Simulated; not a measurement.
Ge3N3H3F6 at 2 levels of theory: results, times and hardware

Ge3N3H3F6 has 15 atoms, and is taken here with a charge of −1 and with spin multiplicity 2. A run at the PBE0-D4/def2-SVP level (237 basis functions) finished in 18 s, on 4 threads of an Arm Neoverse V2. Every run below took under a minute.

Neighbour distances: Ge–F 1.74 Å, Ge–N 1.81 Å, N–H 1.03 Å. Single points, computed with an electronic-structure code. Settings: def2-SVP (237 functions); unrestricted; no search from other starts. Hardware for each run: 4 threads of an Arm Neoverse V2.

Method   Energy (hartree)  Wall time  Notes
PBE-D4   −6993.44041       9.5 s      started from an earlier run
PBE0-D4  −6993.58904       18 s

No cost ratio is given, since the runs differ in settings. The highest filled level lies above zero in at least one run, where the extra charge is then held only by the finite basis.

The PBE0-D4 run was launched with:
    dft run in.yaml --threads 4 --pin off --events-out ev --progress --plain --max-ram 6963MiB

Each time is the wall time of a single run on a shared host, where other jobs can slow it. The times of the program are those of a development build of December 2026. The results hold for the settings shown, and need not be converged.
